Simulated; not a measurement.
# The cost of calculations on LaScP2

The system is a crystal of composition LaScP2. A run at the r²SCAN level (8 atoms, 6×6×6 k mesh) took 26 s, on 2 threads of an Arm Neoverse V1. Every run below took under a minute.

Cell: 8 atoms, space group I4_1/amd, edges of 6.979 Å, angles of 131.1°, 131.1° and 71.6°, 23.60 Å³ per atom. Single points with forces, stress and bands on a path, run with an electronic-structure code. Settings: a 6×6×6 k mesh; no spin polarisation. Each one ran with 2 threads of an Arm Neoverse V1.
- PBE (plane waves to 420 eV with PAW): 11 s; no gap, pressure −0.5 GPa, largest force 0.035 eV/Å
- r²SCAN (plane waves to 500 eV with PAW): 26 s; no gap, pressure 0.0 GPa, largest force 0.000 eV/Å

No cost ratio is given, since the runs differ in settings.

The r²SCAN run was launched with `dft run input.yaml --threads 2 --pin off --max-ram 3686MiB --backend cpu --events-out ev --progress --plain --runs-dir out`.

Times are wall-clock times, each measured once on a host shared with other jobs, which makes it rough. The program was a development build of December 2026, and later builds may differ in speed. Results belong to these settings; their convergence is not shown here.
